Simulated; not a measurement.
# KCl2: results and run times by method

KCl2 has 3 atoms, and is taken here as neutral and with spin multiplicity 2. A run at the CCSD(T)/def2-TZVPPD level (138 basis functions) took 28 s, on 4 threads of an Arm Neoverse V1, building on an earlier run.

Neighbour distances: K–Cl 2.87 Å. Single points, run with an electronic-structure code. Settings: unrestricted. Each one ran with 4 threads of an Arm Neoverse V1.

| Method | Basis | Energy (hartree) | Correlation energy (hartree) | Wall time | Notes |
| --- | --- | --- | --- | --- | --- |
| PBE-D4 | def2-TZVPD (128 functions) | −1519.81197 | – | 7.0 s | no search from other starts; started from an earlier run |
| r²SCAN-D4 | def2-TZVPD (128 functions) | −1520.30507 | – | 25 s | no search from other starts; started from an earlier run |
| PBE0-D4 | def2-TZVPD (128 functions) | −1519.91712 | – | 24 s |  |
| CCSD(T) | def2-TZVPPD (138 functions) | −1518.80748 | −0.58819 | 28 s | 15 frozen orbitals; no search from other starts; started from an earlier run |

No ratio to PBE-D4/def2-TZVPD is drawn for r²SCAN-D4/def2-TZVPD, PBE0-D4/def2-TZVPD or CCSD(T)/def2-TZVPPD, because of different settings or a start from an earlier run.

The CCSD(T)/def2-TZVPPD run was launched with `dft run in.yaml --threads 4 --pin off --events-out ev --progress --plain --max-ram 3916MiB`.

Times are wall-clock times, each measured once on a shared host, where other jobs can slow it. The times of the program are those of a development build of December 2026. Unless noted, its times include a search for a lower state from other starts. The results hold for the settings shown, and need not be converged.
